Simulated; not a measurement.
# C3H7CdF at 2 levels of theory: results, times and hardware

C3H7CdF has 12 atoms, and is taken here as neutral and with spin multiplicity 1. A run at the r²SCAN-D4/def2-SVP level (122 basis functions) took 2.6 s, on 2 threads of an Arm Neoverse V2.

Neighbour distances: C–F 1.37 Å, C–C 1.32 to 1.49 Å, Cd–H 1.65 to 1.66 Å, C–H 1.08 to 1.10 Å. No bond of normal length joins C3H5F and CdH2, which come within 2.62 Å. Single points, computed with an electronic-structure code. Each run used 2 threads of an Arm Neoverse V2.
- r²SCAN-D4 (def2-SVP, 122 functions; no search from other starts; core potential): 2.6 s; energy −385.80704 hartree, HOMO–LUMO gap 5.71 eV
- HF (STO-3G, 54 functions): 0.42 s; energy −5625.85009 hartree

No ratio is drawn from the two times, since the runs differ in settings.

The r²SCAN-D4/def2-SVP run was launched with `dft run input.yaml --threads 2 --pin off --max-ram 5220MiB --events-out events.jsonl --progress --plain --runs-dir runs`.

Times are wall-clock times, each measured once on a shared host, where other jobs can slow it. The program was a development build of December 2026, and later builds may differ in speed. Unless noted, its times include a search for a lower state from other starts. Results belong to these settings; their convergence is not shown here.
